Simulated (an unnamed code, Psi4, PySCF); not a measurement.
GaH3: results and run times by method

GaH3 (SMILES [GaH3]) has 4 atoms, and is taken here as neutral and with spin multiplicity 1. A run at the CCSD(T)/def2-TZVPPD level (105 basis functions) finished in 11 s in the unnamed code, on 1 thread of an Intel Xeon 6975P-C (Granite Rapids).

Neighbour distances: Ga–H 1.57 Å. Single points, run with the unnamed code.

Method    Basis                        Energy (hartree)  Correlation energy (hartree)  HOMO–LUMO gap (eV)  Wall time  Hardware                                       Notes
PBE       def2-TZVPPD (105 functions)  −1926.31712       –                             4.69                2.5 s      1 thread, Intel Xeon 6975P-C (Granite Rapids)
SVWN5     def2-TZVPPD (105 functions)  −1923.56243       –                             4.48                1.8 s      1 thread, Intel Xeon 6975P-C (Granite Rapids)
r²SCAN    def2-TZVPPD (105 functions)  −1926.60581       –                             5.35                4.2 s      1 thread, Intel Xeon 6975P-C (Granite Rapids)
HF        def2-TZVPPD (105 functions)  −1924.96419       –                             12.59               1.6 s      1 thread, Intel Xeon 6975P-C (Granite Rapids)
B3LYP     def2-TZVPPD (105 functions)  −1926.67889       –                             6.28                2.9 s      1 thread, Intel Xeon 6975P-C (Granite Rapids)
PBE0      def2-TZVPPD (105 functions)  −1926.36143       –                             6.76                2.8 s      1 thread, Intel Xeon 6975P-C (Granite Rapids)
ωB97M-V   def2-TZVPPD (105 functions)  −1926.50206       –                             10.71               16 s       1 thread, Intel Xeon 6975P-C (Granite Rapids)
B2PLYP    def2-TZVPPD (105 functions)  −1926.25063       –                             –                   4.2 s      1 thread, Intel Xeon 6975P-C (Granite Rapids)  9 frozen orbitals
MP2       def2-TZVPPD (105 functions)  −1925.20974       −0.24556                      –                   1.9 s      1 thread, Intel Xeon 6975P-C (Granite Rapids)  9 frozen orbitals
RPA@PBE   def2-TZVPPD (105 functions)  −1925.35457       −0.42121                      –                   4.2 s      1 thread, Intel Xeon 6975P-C (Granite Rapids)  9 frozen orbitals
CCSD(T)   def2-TZVPPD (105 functions)  −1925.23053       −0.26634                      –                   11 s       1 thread, Intel Xeon 6975P-C (Granite Rapids)  9 frozen orbitals
CCSDT     STO-3G (21 functions)        −1902.64563       −0.07220                      –                   1.5 s      1 thread, Arm Neoverse V1                      9 frozen orbitals
CCSDT(Q)  STO-3G (21 functions)        −1902.64732       −0.07389                      –                   1.6 s      1 thread, Arm Neoverse V1                      9 frozen orbitals
full CI   STO-3G (21 functions)        −1902.73741       –                             –                   3.9 s      1 thread, Arm Neoverse V1                      9 frozen orbitals

At the same numerical settings on the same kind of machine, B2PLYP/def2-TZVPPD took about 1.7 times as long as PBE/def2-TZVPPD, MP2/def2-TZVPPD about 0.76 times and RPA@PBE/def2-TZVPPD about 1.7 times. A ratio under one can come from fewer iterations or a quieter host. No ratio to PBE/def2-TZVPPD is drawn for some of the others, since the runs differ in hardware or settings. MP2/def2-TZVPPD gives 92 % of the correlation energy of CCSD(T)/def2-TZVPPD. The T1 diagnostic reaches 0.054, so coupled cluster is less dependable here than usual.

The geometry is the same as above. Single points, computed with PySCF 2.14.0.

Method      Basis                        Energy (hartree)  Correlation energy (hartree)  HOMO–LUMO gap (eV)  Notes
PBE         def2-TZVPPD (105 functions)  −1926.31712       –                             4.69
r²SCAN      def2-TZVPPD (105 functions)  −1926.60582       –                             5.34
PBE0        def2-TZVPPD (105 functions)  −1926.36143       –                             6.76
B2PLYP      def2-TZVPPD (105 functions)  −1926.25063       –                             –                   9 frozen orbitals
MP2         cc-pVTZ (85 functions)       −1925.17826       −0.17694                      –                   9 frozen orbitals
CISD        STO-6G (21 functions)        −1914.46059       −0.11017                      –                   9 frozen orbitals
G₀W₀@SVWN5  pc-1 (42 functions)          –                 –                             11.13
CCSD(T)     def2-TZVPPD (105 functions)  −1925.23053       −0.26634                      –                   9 frozen orbitals
CCSDT       STO-6G (21 functions)        −1914.42266       −0.07224                      –                   9 frozen orbitals

The GW gap is that between quasiparticle levels.

Neighbour distances at the start: Ga–H 1.57 Å. Geometry optimisations, computed with the unnamed code.

Method     Basis                      Energy (hartree)  Correlation energy (hartree)  Wall time  Hardware                                                Notes
PBE-D4     def2-TZVPP (90 functions)  −1926.31815       –                             3.8 s      2 threads, virtual AMD Turin (Zen 5)
r²SCAN-D4  def2-TZVPP (90 functions)  −1926.60577       –                             5.6 s      2 threads, virtual AMD Turin (Zen 5)
B3LYP-D4   def2-TZVPP (90 functions)  −1926.68062       –                             4.5 s      2 threads, virtual AMD Turin (Zen 5)
B2PLYP     def2-TZVPP (90 functions)  −1926.24965       –                             13 s       2 threads, virtual AMD Turin (Zen 5)                    9 frozen orbitals
MP2        def2-TZVPP (90 functions)  −1925.20746       −0.24446                      19 s       1 thread, Intel Xeon at 2.5 GHz (Skylake/Cascade Lake)  9 frozen orbitals
CCSD(T)    cc-pV(T+d)Z                −1925.20568       −0.20449                      28 s       2 threads, AMD EPYC 7R43 (Zen 3)                        9 frozen orbitals

No ratio to PBE-D4/def2-TZVPP is drawn for the higher levels, because of different hardware or settings or possibly different numbers of steps.

Neighbour distances: Ga–H 1.57 Å. Single points, run with Psi4 1.11. Settings: def2-TZVPPD (105 functions).

Method   Energy (hartree)  Correlation energy (hartree)  HOMO–LUMO gap (eV)  Notes
PBE      −1926.31712       –                             4.69
r²SCAN   −1926.60581       –                             5.34                also forces
HF       −1924.96419       –                             12.59
ωB97M-V  −1926.50206       –                             10.71
B2PLYP   −1926.25063       –                             –                   9 frozen orbitals; density fitting for correlation
MP2      −1925.20974       −0.24556                      –                   9 frozen orbitals
MP3      −1925.20930       −0.24512                      –                   9 frozen orbitals
CCSD(T)  −1925.23053       −0.26634                      –                   9 frozen orbitals

MP2 gives 92 % of the correlation energy of CCSD(T).

The CCSD(T)/def2-TZVPPD (unnamed code) run was launched with:
    dft run run.yaml --threads 1 --pin off --max-ram 3480MiB --events-out events.jsonl --progress --plain --runs-dir runs

Times are wall-clock times, each measured once on a host shared with other jobs, which makes it rough. The unnamed code was a development build of December 2026, and later builds may differ in speed. Unless noted, its times include a search for a lower state from other starts. Results belong to these settings; their convergence is not shown here.
